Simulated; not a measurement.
# The cost of calculations on CH3OSn

CH3OSn (SMILES [CH2][O][SnH]) has 6 atoms, and is taken here as neutral and with spin multiplicity 2. A run at the CCSD(T)/def2-SVP level (69 basis functions) needed 20 s, on 1 thread of an Arm Neoverse V1. Every run below took under a minute.

Neighbour distances: Sn–O 2.16 Å, C–O 1.26 Å, Sn–H 1.78 Å, C–H 1.10 to 1.11 Å. Single points, run with an electronic-structure code. Settings: unrestricted; core potential. Each run used 1 thread of an Arm Neoverse V1.

| Method | Basis | Energy (hartree) | Correlation energy (hartree) | Wall time | Notes |
| --- | --- | --- | --- | --- | --- |
| MP2 | def2-TZVPP (154 functions) | −328.50802 | −0.69060 | 25 s | 6 frozen orbitals |
| CCSD(T) | def2-SVP (69 functions) | −328.12698 | −0.45288 | 20 s | 6 frozen orbitals |

No cost ratio is given, since the runs differ in settings.

Another geometry was used too. Neighbour distances: Sn–O 2.11 Å, C–O 1.28 Å, Sn–H 1.84 Å, C–H 1.08 Å. Single point, run with an electronic-structure code. Settings: def2-SVP (69 functions); unrestricted; no search from other starts; core potential. r²SCAN-D4 took 3.6 s on 1 thread of an Arm Neoverse V1. Result: energy −329.30076 hartree.

The CCSD(T)/def2-SVP run was launched with `dft run input.yaml --threads 1 --pin off --max-ram 2610MiB --events-out events.jsonl --progress --plain --runs-dir runs`.

Times are wall-clock times, each measured once on a shared host, where other jobs can slow it. The program was a development build of December 2026, and later builds may differ in speed. Unless noted, its times include a search for a lower state from other starts. Results belong to these settings; their convergence is not shown here.
